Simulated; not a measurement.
How long does CCSD(T) take for C2H12F4Si9?

C2H12F4Si9 has 27 atoms, and is taken here as neutral and with spin multiplicity 1. A run at the CCSD(T)/def2-SVP level (255 basis functions) needed 8.7 s, on one NVIDIA H100 GPU and 11 threads of an AMD EPYC 7R13 (Zen 3). Every run below took under ten seconds.

Neighbour distances include: Si–Si 2.33 to 2.37 Å, Si–C 1.97 Å, C–F 1.34 to 1.36 Å, C–C 1.55 Å. Single points, computed with an electronic-structure code. Each run used one NVIDIA H100 GPU and 11 threads of an AMD EPYC 7R13 (Zen 3).

Method     Basis                     Energy (hartree)  Dipole (D)  Wall time  Notes
LDA        def2-TZVPP                −3074.92004       2.96        3.1 s      also forces
PBE-D4     def2-TZVPP                −3086.81374       2.66        3.1 s      also forces
B97M-V     def2-TZVPP                −3087.77933       2.58        4.9 s      also forces
r²SCAN-D4  def2-TZVPP                −3088.15118       2.88        3.6 s      also forces
B3LYP-D4   def2-TZVPP                −3088.80125       3.18        3.9 s      also forces
PBE0-D4    def2-TZVPP                −3087.06388       3.13        4.0 s      also forces
ωB97M-V    def2-TZVPP                −3088.24324       3.22        6.0 s      also forces
B2PLYP     def2-TZVPP                −3087.17146       –           5.0 s
MP2        def2-TZVPP                −3083.52954       –           3.6 s
CCSD(T)    def2-SVP (255 functions)  −3081.71883       –           8.7 s

No ratio to PBE-D4/def2-TZVPP is drawn for the higher levels, because of different settings or a GPU on a shared host.

Times are wall-clock times, each measured once on a host shared with other jobs, which makes it rough. Other jobs may have used the GPU too. The program was a development build of December 2026, and later builds may differ in speed. Unless noted, its times include a search for a lower state from other starts. The results hold for the settings shown, and need not be converged.
